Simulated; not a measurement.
# SiH4SO2 at 11 levels of theory: results, times and hardware

SiH4SO2 (SMILES O=S=O.[SiH4]) has 8 atoms, and is taken here as neutral and with spin multiplicity 1. A run at the CCSD(T)/def2-TZVPPD level (247 basis functions) needed 1.7 min, on 4 threads of an Arm Neoverse V1.

Neighbour distances: S–O 1.43 Å, Si–H 1.48 to 1.49 Å. No bond of normal length joins SiH4 and SO2, which come within 3.22 Å. Single points, computed with an electronic-structure code. Hardware for each run: 4 threads of an Arm Neoverse V1.

| Method | Basis | Energy (hartree) | Correlation energy (hartree) | HOMO–LUMO gap (eV) | Wall time | Notes |
| --- | --- | --- | --- | --- | --- | --- |
| BLYP-D4 | def2-TZVPPD (247 functions) | −840.59491 | – | – | 2.4 s |  |
| PBE-D4 | def2-TZVPPD (247 functions) | −840.13162 | – | – | 1.9 s |  |
| B97M-V | def2-TZVPPD (247 functions) | −840.37507 | – | – | 7.0 s |  |
| r²SCAN-D4 | def2-TZVPPD (247 functions) | −840.47490 | – | – | 3.6 s |  |
| HF | STO-3G (32 functions) | −828.51211 | – | – | 0.10 s |  |
| B3LYP-D4 | def2-TZVPPD (247 functions) | −840.65027 | – | – | 2.7 s |  |
| PBE0-D4 | def2-TZVPPD (247 functions) | −840.17575 | – | 5.85 | 2.8 s |  |
| ωB97M-V | def2-TZVPPD (247 functions) | −840.50675 | – | – | 8.5 s |  |
| B2PLYP | def2-TZVPPD (247 functions) | −840.26187 | – | – | 5.5 s | 12 frozen orbitals |
| MP2 | def2-QZVPPD (419 functions) | −839.45695 | −0.86509 | – | 17 s | 12 frozen orbitals |
| CCSD(T) | def2-TZVPPD (247 functions) | −839.43023 | −0.86668 | – | 1.7 min | 12 frozen orbitals |

On like hardware and at like settings, ωB97M-V/def2-TZVPPD took about 4.4 times as long as PBE-D4/def2-TZVPPD, B2PLYP/def2-TZVPPD about 2.8 times and CCSD(T)/def2-TZVPPD about 53 times. No ratio to PBE-D4/def2-TZVPPD is drawn for MP2/def2-QZVPPD, since the runs differ in settings.

The CCSD(T)/def2-TZVPPD run was launched with `dft run in.yaml --threads 4 --pin off --events-out ev --progress --plain --max-ram 9574MiB`.

Each time is the wall time of a single run on a host shared with other jobs, which makes it rough. The program was a development build of December 2026, and later builds may differ in speed. Unless noted, its times include a search for a lower state from other starts. Results belong to these settings; their convergence is not shown here.
